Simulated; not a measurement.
How long does r²SCAN take for GaSnGeH3O?

GaSnGeH3O has 7 atoms, and is taken here as neutral and with spin multiplicity 1. A run at the r²SCAN-D4/def2-SVP level (119 basis functions) finished in 3.0 s, on 2 threads of an Arm Neoverse V1.

Neighbour distances include: Sn–Ge 2.67 Å, Ga–Ge 2.92 Å, Sn–O 2.56 Å, Ga–O 1.89 Å. Single points, computed with an electronic-structure code. Hardware for each run: 2 threads of an Arm Neoverse V1.

Method     Basis                     Energy (hartree)  Wall time  Notes
r²SCAN-D4  def2-SVP (119 functions)  −4292.64027       3.0 s      no search from other starts; core potential
HF         STO-3G (71 functions)     −9991.36217       5.1 s

No cost ratio is given, since the runs differ in settings.

The r²SCAN-D4/def2-SVP run was launched with:
    dft run input.yaml --threads 2 --pin off --max-ram 4350MiB --events-out events.jsonl --progress --plain --runs-dir runs

Times are wall-clock times, each measured once on a host shared with other jobs, which makes it rough. The times of the program are those of a development build of December 2026. Unless noted, its times include a search for a lower state from other starts. Results belong to these settings; their convergence is not shown here.
